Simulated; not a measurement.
# Timings for SnGe6: PBE and LC-ωPBE

SnGe6 has 7 atoms, and is taken here with a charge of +1 and with spin multiplicity 2. A run at the LC-ωPBE/def2-SVP level (218 basis functions) took 66 s, on 4 threads of an Arm Neoverse V1, building on an earlier run.

Neighbour distances: Sn–Ge 2.87 to 2.88 Å, Ge–Ge 2.65 to 2.79 Å. Single points, run with an electronic-structure code. Settings: def2-SVP (218 functions); unrestricted; no search from other starts; core potential. Each run used 4 threads of an Arm Neoverse V1.
- PBE-D4: 15 s; energy −12672.85815 hartree
- LC-ωPBE (started from an earlier run): 66 s; energy −12672.93519 hartree

No ratio is drawn from the two times, since the runs differ in settings.

The LC-ωPBE run was launched with `dft run in.yaml --threads 4 --pin off --events-out ev --progress --plain --max-ram 4787MiB`.

Each time is the wall time of a single run on a shared host, where other jobs can slow it. The times of the program are those of a development build of December 2026. Results belong to these settings; their convergence is not shown here.
